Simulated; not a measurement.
# How long does CCSD(T) take for C2H6MoOS?

C2H6MoOS (SMILES [CH3][Mo]([CH3])(=[O])=[S]) has 11 atoms, and is taken here as neutral and with spin multiplicity 1. A run at the CCSD(T)/def2-TZVPP level (275 basis functions) took 8.9 min, on 4 threads of an Arm Neoverse V1. Every run below took under ten minutes.

Neighbour distances: Mo–S 2.11 Å, Mo–O 1.67 Å, Mo–C 2.09 Å, C–H 1.09 to 1.10 Å. Single points, run with an electronic-structure code. Settings: core potential. Hardware for each run: 4 threads of an Arm Neoverse V1.

| Method | Basis | Energy (hartree) | Correlation energy (hartree) | HOMO–LUMO gap (eV) | Dipole (D) | Wall time | Notes |
| --- | --- | --- | --- | --- | --- | --- | --- |
| BLYP-D4 | def2-TZVPP (275 functions) | −621.58467 | – | 2.60 | – | 3.1 s |  |
| revPBE-D4 | def2-TZVPP (275 functions) | −621.60697 | – | 2.67 | – | 3.1 s |  |
| B97M-V | def2-TZVPP (275 functions) | −621.50866 | – | 3.02 | – | 14 s |  |
| r²SCAN-D4 | def2-TZVPP (275 functions) | −621.56099 | – | 2.95 | 3.23 | 7.0 s | also forces |
| BHLYP-D4 | def2-TZVPP (275 functions) | −621.38197 | – | 6.50 | – | 5.0 s |  |
| HSE06-D4 | def2-TZVPP (275 functions) | −621.27243 | – | 3.79 | – | 5.0 s |  |
| PBE0-D4 | def2-TZVPP (275 functions) | −621.28865 | – | 4.56 | – | 4.4 s |  |
| B2PLYP | def2-TZVPP (275 functions) | −621.29369 | – | – | – | 10 s | 8 frozen orbitals |
| MP2 | def2-QZVPP (502 functions) | −620.75539 | −1.50089 | – | – | 39 s | 8 frozen orbitals |
| RPA@PBE | def2-TZVPP (275 functions) | −621.21062 | −2.05794 | – | – | 11 s | 8 frozen orbitals |
| CCSD(T) | def2-TZVPP (275 functions) | −620.66838 | −1.43713 | – | – | 8.9 min | 8 frozen orbitals |

At the same numerical settings on the same kind of machine, B2PLYP/def2-TZVPP took about 3.2 times as long as BLYP-D4/def2-TZVPP, RPA@PBE/def2-TZVPP about 3.4 times and CCSD(T)/def2-TZVPP about 170 times. No ratio to BLYP-D4/def2-TZVPP is drawn for r²SCAN-D4/def2-TZVPP or MP2/def2-QZVPP, since the runs differ in settings.

The CCSD(T)/def2-TZVPP run was launched with `dft run in.yaml --threads 4 --pin off --events-out ev --progress --plain --max-ram 11315MiB`.

Times are wall-clock times, each measured once on a shared host, where other jobs can slow it. The times of the program are those of a development build of December 2026. Unless noted, its times include a search for a lower state from other starts. Results belong to these settings; their convergence is not shown here.
